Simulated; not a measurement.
# How long does CCSD(T) take for B12?

B12 has 12 atoms, and is taken here as neutral and with spin multiplicity 1. A run at the CCSD(T)/def2-SVP level (168 basis functions) took 37 s, on 4 threads of an Arm Neoverse V2, building on an earlier run.

Neighbour distances: B–B 1.53 to 2.05 Å. Single points, computed with an electronic-structure code. Settings: no search from other starts. Hardware for each run: 4 threads of an Arm Neoverse V2.

| Method | Basis | Energy (hartree) | Correlation energy (hartree) | HOMO–LUMO gap (eV) | Wall time | Notes |
| --- | --- | --- | --- | --- | --- | --- |
| PBE-D4 | def2-TZVP (372 functions) | −297.56668 | – | 1.43 | 4.7 s | started from an earlier run |
| r²SCAN-D4 | def2-TZVP (372 functions) | −297.82476 | – | 1.64 | 9.0 s | started from an earlier run |
| HF | def2-TZVP (372 functions) | −295.87608 | – | 6.77 | 5.5 s | started from an earlier run |
| BHLYP-D4 | def2-TZVP (372 functions) | −297.82176 | – | 4.27 | 8.0 s | started from an earlier run |
| HSE06-D3(BJ)-ATM | def2-TZVPP (372 functions) | −297.57659 | – | – | 13 s | also forces |
| PBE0-D4 | def2-TZVP (372 functions) | −297.59904 | – | 2.92 | 15 s | started from an earlier run; also forces |
| MP2 | def2-TZVP (372 functions) | −297.06311 | −1.18702 | – | 12 s | 12 frozen orbitals; started from an earlier run |
| CCSD(T) | def2-SVP (168 functions) | −296.66955 | −1.10647 | – | 37 s | 12 frozen orbitals; started from an earlier run |

No ratio to PBE-D4/def2-TZVP is drawn for the higher levels, because of different settings or a start from an earlier run.

The CCSD(T)/def2-SVP run was launched with `dft run in.yaml --threads 4 --pin off --events-out ev --progress --plain --max-ram 6963MiB`.

Each time is the wall time of a single run on a shared host, where other jobs can slow it. The program was a development build of December 2026, and later builds may differ in speed. The results hold for the settings shown, and need not be converged.
